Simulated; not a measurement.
C5H7N at 2 levels of theory: results, times and hardware

C5H7N (SMILES CCC#CC=N) has 13 atoms, and is taken here as neutral and with spin multiplicity 1. A run at the r²SCAN-D4/def2-SVP level (119 basis functions) finished in 1.1 s, on 4 threads of an Arm Neoverse V2. Every run below took under ten seconds.

Neighbour distances: C–N 1.26 Å, C–C 1.21 to 1.53 Å, N–H 1.02 Å, C–H 1.09 Å. Single points, run with an electronic-structure code. Each run used 4 threads of an Arm Neoverse V2.

Method     Basis                     Energy (hartree)  Wall time  Notes
r²SCAN-D4  def2-SVP (119 functions)  −249.07231        1.1 s      no search from other starts
HF         STO-3G (37 functions)     −244.71996        0.10 s

No ratio is drawn from the two times, since the runs differ in settings.

The r²SCAN-D4/def2-SVP run was launched with:
    dft run input.yaml --threads 4 --pin off --max-ram 8700MiB --events-out events.jsonl --progress --plain --runs-dir runs

Times are wall-clock times, each measured once on a shared host, where other jobs can slow it. The times of the program are those of a development build of December 2026. Unless noted, its times include a search for a lower state from other starts. Results belong to these settings; their convergence is not shown here.
